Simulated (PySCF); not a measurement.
# How long does PBE0 take for C13H22O6?

C13H22O6 (SMILES CC(=O)OC(C)CC(CC(C)OC(C)=O)OC(C)=O) has 41 atoms, and is taken here as neutral and with spin multiplicity 1. An NMR calculation at the PBE0/6-31G* level (310 basis functions) needed 3.3 min in PySCF, on 1 thread of an Arm Neoverse V2.

Neighbour distances: C–O 1.20 to 1.43 Å, C–C 1.50 to 1.53 Å, C–H 1.09 to 1.10 Å. NMR calculations, run with PySCF 2.14.0 (with in-house routines). Settings: 6-31G* (310 functions); density fitting. Each run used 1 thread of an Arm Neoverse V2.
- PBE0: 3.3 min; mean C shielding 129.2 ppm, mean H shielding 30.15 ppm, HOMO–LUMO gap 8.10 eV
- WP04: 3.5 min; mean C shielding 118.7 ppm, mean H shielding 30.43 ppm, HOMO–LUMO gap 6.78 eV

Times are wall-clock times, each measured once on a shared host, where other jobs can slow it. The results hold for the settings shown, and need not be converged.
